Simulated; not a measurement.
# The cost of calculations on CHCl2Si2

CHCl2Si2 (SMILES [Si]=C[Si](Cl)Cl) has 6 atoms, and is taken here as neutral and with spin multiplicity 2. A run at the r²SCAN-D4/def2-SVP level (91 basis functions) took 5.1 s, on 2 threads of an Arm Neoverse V2.

Neighbour distances: Si–Cl 2.05 to 2.08 Å, Si–C 1.79 to 1.84 Å, C–H 1.08 Å. Single points, run with an electronic-structure code. Settings: unrestricted. Each run used 2 threads of an Arm Neoverse V2.

| Method | Basis | Energy (hartree) | Wall time | Notes |
| --- | --- | --- | --- | --- |
| r²SCAN-D4 | def2-SVP (91 functions) | −1537.46081 | 5.1 s | no search from other starts |
| HF | STO-3G (42 functions) | −1518.35184 | 1.8 s |  |

No ratio is drawn from the two times, since the runs differ in settings. ⟨S²⟩ of the unrestricted determinant reaches 1.27, against 0.75 for a pure spin state.

The r²SCAN-D4/def2-SVP run was launched with `dft run input.yaml --threads 2 --pin off --max-ram 4350MiB --events-out events.jsonl --progress --plain --runs-dir runs`.

Times are wall-clock times, each measured once on a host shared with other jobs, which makes it rough. The program was a development build of December 2026, and later builds may differ in speed. Unless noted, its times include a search for a lower state from other starts. The results hold for the settings shown, and need not be converged.
